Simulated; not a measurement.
C2H8AlNSi at 11 levels of theory: results, times and hardware

C2H8AlNSi (SMILES C=N[CH]([AlH2])[SiH3]) has 13 atoms, and is taken here as neutral and with spin multiplicity 1. A run at the CCSD(T)/def2-TZVPP level (289 basis functions) needed 3.0 min, on 4 threads of an Arm Neoverse V2. Every run below took under five minutes.

Neighbour distances include: Si–C 1.89 Å, Al–C 1.98 Å, C–N 1.26 to 1.43 Å, Si–H 1.49 Å. Single points, computed with an electronic-structure code. Hardware for each run: 4 threads of an Arm Neoverse V2.

Method     Basis                       Energy (hartree)  Correlation energy (hartree)  HOMO–LUMO gap (eV)  Dipole (D)  Wall time  Notes
BLYP-D4    def2-TZVPP (289 functions)  −667.67329        –                             3.61                –           2.4 s
revPBE-D4  def2-TZVPP (289 functions)  −667.58787        –                             3.66                –           2.4 s
B97M-V     def2-TZVPP (289 functions)  −667.57776        –                             4.17                –           11 s
r²SCAN-D4  def2-TZVPP (289 functions)  −667.57586        –                             4.18                1.62        5.5 s      also forces
HSE06-D4   def2-TZVPP (289 functions)  −667.29407        –                             4.93                –           3.8 s
PBE0-D4    def2-TZVPP (289 functions)  −667.31533        –                             5.69                –           3.4 s
ωB97X-V    def2-TZVPP (289 functions)  −667.58550        –                             9.84                –           9.0 s
PBE-QIDH   def2-TZVPP (289 functions)  −667.11169        –                             –                   –           7.5 s      13 frozen orbitals
MP2        def2-QZVPP (551 functions)  −666.52654        −0.79455                      –                   –           33 s       13 frozen orbitals
RPA@PBE    def2-TZVPP (289 functions)  −666.94911        −1.30409                      –                   –           6.0 s      13 frozen orbitals
CCSD(T)    def2-TZVPP (289 functions)  −666.54350        −0.83390                      –                   –           3.0 min    13 frozen orbitals

With matching settings and hardware, PBE-QIDH/def2-TZVPP took about 3.2 times as long as BLYP-D4/def2-TZVPP, RPA@PBE/def2-TZVPP about 2.5 times and CCSD(T)/def2-TZVPP about 76 times. No ratio to BLYP-D4/def2-TZVPP is drawn for r²SCAN-D4/def2-TZVPP or MP2/def2-QZVPP, since the runs differ in settings.

The CCSD(T)/def2-TZVPP run was launched with:
    dft run in.yaml --threads 4 --pin off --events-out ev --progress --plain --max-ram 10444MiB

Times are wall-clock times, each measured once on a shared host, where other jobs can slow it. The times of the program are those of a development build of December 2026. Unless noted, its times include a search for a lower state from other starts. Results belong to these settings; their convergence is not shown here.
